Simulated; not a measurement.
# How long does RPA@HF take for C2H10InP?

C2H10InP has 14 atoms, and is taken here with a charge of +1 and with spin multiplicity 2. A run at the RPA@HF/x2c-TZVPPall level (304 basis functions) finished in 2.0 min, on 4 threads of an Arm Neoverse N1. Every run below took under five minutes.

Neighbour distances include: In–P 2.84 Å, In–C 2.17 Å, In–H 1.74 Å, P–H 1.41 Å. Single points, run with an electronic-structure code. Settings: unrestricted. Each one ran with 4 threads of an Arm Neoverse N1.
- wPBEh (def2-SVPD, 176 functions; core potential): 33 s; energy −612.98435 hartree
- RPA@HF (x2c-TZVPPall, 304 functions; 25 frozen orbitals): 2.0 min; energy −6302.09858 hartree, correlation energy −0.99837 hartree

No ratio is drawn from the two times, since the runs differ in settings.

The RPA@HF/x2c-TZVPPall run was launched with `dft run in.yaml --threads 4 --pin off --events-out ev --progress --plain --max-ram 11315MiB`.

Each time is the wall time of a single run on a host shared with other jobs, which makes it rough. The program was a development build of December 2026, and later builds may differ in speed. Unless noted, its times include a search for a lower state from other starts. Results belong to these settings; their convergence is not shown here.
